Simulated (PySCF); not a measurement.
# The cost of calculations on C3H7BF2

C3H7BF2 (SMILES CC(BF)CF) has 13 atoms, and is taken here as neutral and with spin multiplicity 1. An NMR calculation at the B3LYP/pcSseg-1 level (137 basis functions) needed 18 s in PySCF, on 1 thread of an Arm Neoverse N1. Every run below took under a minute.

Neighbour distances include: C–F 1.38 Å, B–F 1.32 Å, C–C 1.51 to 1.53 Å, B–C 1.57 Å. NMR calculations, computed with PySCF 2.14.0 (with in-house routines). Settings: pcSseg-1 (137 functions); density fitting. Hardware for each run: 1 thread of an Arm Neoverse N1.

| Method | Mean C shielding (ppm) | Mean H shielding (ppm) | HOMO–LUMO gap (eV) | Wall time |
| --- | --- | --- | --- | --- |
| KT3 | 140.6 | 28.74 | 5.65 | 26 s |
| PBE | 136.4 | 28.53 | 5.40 | 26 s |
| B3LYP | 136.6 | 28.80 | 7.50 | 18 s |

On like hardware and at like settings, B3LYP took about 0.70 times as long as PBE. A ratio under one can come from fewer iterations or a quieter host.

Each time is the wall time of a single run on a shared host, where other jobs can slow it. The results hold for the settings shown, and need not be converged.
